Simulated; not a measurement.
# What PBE and PBE0 cost for Sn12H18O20

Sn12H18O20 has 50 atoms, and is taken here with a charge of +2 and with spin multiplicity 3, which need not be its ground state. A run at the PBE0-D4/def2-SVP level (682 basis functions) took 41 s, on one NVIDIA H100 GPU and 4 threads of an AMD EPYC 7R13 (Zen 3). Every run below took under a minute.

Neighbour distances: Sn–Sn 3.26 to 3.38 Å, Sn–O 2.06 to 2.14 Å, Sn–H 1.69 to 1.70 Å, O–H 0.97 Å. Single points, computed with an electronic-structure code. Settings: def2-SVP (682 functions); unrestricted; no search from other starts; density fitting; core potential. Each one ran with one NVIDIA H100 GPU and 4 threads of an AMD EPYC 7R13 (Zen 3).
- PBE-D4 (started from an earlier run): 28 s; energy −4084.44923 hartree
- PBE0-D4: 41 s; energy −4084.46839 hartree

No cost ratio is given, since the runs differ in settings.

The PBE0-D4 run was launched with `dft run in.yaml --threads 4 --pin off --events-out ev --progress --plain --max-ram 46080MiB --backend cuda --devices 0, --max-vram 37GiB`.

Each time is the wall time of a single run on a shared host, where other jobs can slow it. Other jobs may have used the GPU too. The program was a development build of December 2026, and later builds may differ in speed. Results belong to these settings; their convergence is not shown here.
